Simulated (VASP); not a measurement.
# PdSn: results and run times by method

The system is a crystal of composition PdSn. A relaxation of cell and atoms at the r²SCAN level (8 atoms, 6×10×6 k mesh) needed 76 min in VASP, with 4 MPI ranks on an Intel Xeon Platinum 8488C (Sapphire Rapids).

Starting cell: 8 atoms, space group Pnma, edges of 6.130, 3.870 and 6.320 Å, angles of 90°, 18.74 Å³ per atom. Relaxations of cell and atoms, computed with VASP 6.6.1. Settings: plane waves to 600 eV with PAW (Pd, Sn_d); a 6×10×6 k mesh; no spin polarisation.
- LDA: 24 min with 4 MPI ranks on an Intel Xeon Platinum 8488C (Sapphire Rapids); relaxed volume 18.53 Å³/atom, no gap
- PBEsol: 25 min with 4 MPI ranks on an AMD EPYC 9R45 (Zen 5); relaxed volume 18.98 Å³/atom, no gap
- r²SCAN: 76 min with 4 MPI ranks on an Intel Xeon Platinum 8488C (Sapphire Rapids); relaxed volume 19.50 Å³/atom, no gap

No ratio to LDA is drawn for r²SCAN, because of possibly different numbers of steps. The cell relaxes to 19.50 Å³ per atom with r²SCAN, against 18.53 with LDA. A busy host probably lengthened the run of LDA.

The r²SCAN run was launched with `mpirun -np 4 vasp_std > vasp.out`.

Times are wall-clock times, each measured once on a host shared with other jobs, which makes it rough. Results belong to these settings; their convergence is not shown here.
